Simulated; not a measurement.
# NiIn31As32: results and run times by method

The system is a supercell of composition NiIn31As32 with a charge of −1 per cell. A run at the HSE06 level (64 atoms, 1×1×1 shifted k mesh) finished in 73 s, on one NVIDIA GB200 GPU and 8 threads of an Arm Neoverse V2. Every run below took under five minutes.

Cell: 64 atoms, edges of 12.175 Å, angles of 90°, 28.20 Å³ per atom. Single point with forces, populations and analysis of states, computed with an electronic-structure code. Settings: plane waves to 420 eV with PAW; a 1×1×1 shifted k mesh; no spin polarisation; symmetry off. HSE06 took 73 s on one NVIDIA GB200 GPU and 8 threads of an Arm Neoverse V2. Result: largest force 0.838 eV/Å.

At one k point in this cell, the results of HSE06 may be off. The forces show that the atoms are well away from equilibrium.

Starting cell: 64 atoms, edges of 12.175 Å, angles of 90°, 28.20 Å³ per atom. Its atoms' positions may differ from those above. Relaxation of the atoms, computed with an electronic-structure code. Further output: populations. Settings: plane waves to 420 eV with PAW; a 1×1×1 shifted k mesh; no spin polarisation; symmetry off. PBEsol took 10 s on one NVIDIA GB200 GPU and 8 threads of an Arm Neoverse V2. Result: no gap.

The HSE06 run was launched with `dft run in.yaml --threads 8 --pin off --max-ram 118750MiB --runs-dir r --events-out ev --progress --plain --backend cuda --devices 0, --max-vram 170GiB`.

Each time is the wall time of a single run on a shared host, where other jobs can slow it. Other jobs may have used the GPU too. The times of the program are those of a development build of December 2026. The 1×1×1 mesh is coarse, and a denser one would cost more. Results belong to these settings; their convergence is not shown here.
